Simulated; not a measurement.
# Timings for Ba2CaTeO6: PBE, HSE06 and more

The system is a crystal of composition Ba2CaTeO6. A run at the HSE06 level (10 atoms, 4×4×4 k mesh) finished in 84 s, on 4 threads of an Arm Neoverse V2.

Cell: 10 atoms, space group Fm-3m, edges of 5.946 Å, angles of 60°, 14.87 Å³ per atom. Single points with forces and stress, run with an electronic-structure code. Settings: no spin polarisation.

| Method | Basis | k mesh | Gap (eV) | Pressure (GPa) | Largest force (eV/Å) | Wall time | Hardware | Notes |
| --- | --- | --- | --- | --- | --- | --- | --- | --- |
| PBE | PAW, 420 eV | 6×6×6 | 3.50 | 3.9 | 0.472 | 4.7 s | 4 threads, Arm Neoverse V2 | also bands on a path |
| r²SCAN | PAW, 500 eV | 4×4×4 | 4.17 | 0.0 | 0.000 | 5.6 s | 2 threads, Arm Neoverse V1 |  |
| HSE06 | PAW, 420 eV | 4×4×4 | 5.22 | −0.9 | 0.268 | 84 s | 4 threads, Arm Neoverse V2 | also bands on a path and fields on a grid |
| PBE0 | PAW, 420 eV | 4×4×4 | 5.97 | −1.0 | 0.263 | 87 s | 4 threads, Arm Neoverse V2 | also bands on a path |
| r²SCANh | PAW, 500 eV | 4×4×4 | 5.07 | −1.3 | 0.218 | 1.9 min | 4 threads, Arm Neoverse V2 | also bands on a path |

No ratio to PBE is drawn for the higher levels, since the runs differ in hardware or settings.

Starting cell: 10 atoms, space group Fm-3m, edges of 6.002 Å, angles of 60°, 15.29 Å³ per atom. Relaxations of cell and atoms, computed with an electronic-structure code. Settings: a 6×6×6 k mesh; no spin polarisation. Each run used 4 threads of an Arm Neoverse V2.

| Method | Basis | Relaxed volume (Å³/atom) | Gap (eV) | Wall time | Notes |
| --- | --- | --- | --- | --- | --- |
| LDA | PAW, 420 eV | 14.19 | 3.63 | 14 s | also fields on a grid |
| r²SCAN | PAW, 500 eV | 14.87 | 4.17 | 15 s |  |

No ratio is drawn from the two times, since the runs differ in settings.

The HSE06 run was launched with `dft run input.yaml --threads 4 --pin off --max-ram 7372MiB --backend cpu --events-out ev --progress --plain --runs-dir out`.

Times are wall-clock times, each measured once on a shared host, where other jobs can slow it. The program was a development build of December 2026, and later builds may differ in speed. Gaps are read on the k mesh, which can miss the band edges. Results belong to these settings; their convergence is not shown here.
